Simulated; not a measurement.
# What PBE and r²SCAN cost for CrC5

The system is a crystal of composition CrC5. A run at the r²SCAN level (12 atoms, 12×12×2 k mesh) finished in 19 s, on 1 thread of an Intel Xeon 6975P-C (Granite Rapids). Every run below took under a minute.

Cell: 12 atoms, space group P6/mmm, edges of 2.495, 2.495 and 21.171 Å, angles of 90°, 90° and 120°, 9.51 Å³ per atom. Single points with forces and stress, run with an electronic-structure code. Settings: a 12×12×2 k mesh; no spin polarisation. Each one ran with 1 thread of an Intel Xeon 6975P-C (Granite Rapids).

| Method | Basis | Gap (eV) | Pressure (GPa) | Largest force (eV/Å) | Wall time | Notes |
| --- | --- | --- | --- | --- | --- | --- |
| PBE | PAW, 420 eV | none | 0.0 | 0.000 | 32 s | also bands on a path, DOS, populations and fields on a grid |
| r²SCAN | PAW, 500 eV | none | −3.9 | 0.090 | 19 s |  |

No cost ratio is given, since the runs differ in settings.

The r²SCAN run was launched with `dft run input.yaml --threads 1 --pin off --max-ram 2560MiB --backend cpu --events-out ev --progress --plain --runs-dir out`.

Times are wall-clock times, each measured once on a shared host, where other jobs can slow it. The program was a development build of December 2026, and later builds may differ in speed. Results belong to these settings; their convergence is not shown here.
